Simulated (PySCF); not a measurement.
# Timings for C4H4O2: ωB97X and BHandHLYP

C4H4O2 (SMILES C=C(O)[CH]C#[O+]) has 10 atoms, and is taken here with a charge of +1 and with spin multiplicity 2. A run at the BHandHLYP/def2-TZVP level (210 basis functions) finished in 23 s in PySCF, on 1 thread of an Intel Xeon Platinum 8488C (Sapphire Rapids). Every run below took under a minute.

Neighbour distances: C–O 1.13 to 1.30 Å, C–C 1.36 to 1.42 Å, O–H 0.97 Å, C–H 1.09 to 1.10 Å. Single points, computed with PySCF 2.14.0 (with in-house routines). Settings: def2-TZVP (210 functions); unrestricted; density fitting. Each one ran with 1 thread of an Intel Xeon Platinum 8488C (Sapphire Rapids).

| Method | Energy (hartree) | Wall time |
| --- | --- | --- |
| BHandHLYP | −304.88353 | 23 s |
| ωB97X-D3(BJ) | −305.13893 | 28 s |

Each time is the wall time of a single run on a shared host, where other jobs can slow it. The results hold for the settings shown, and need not be converged.
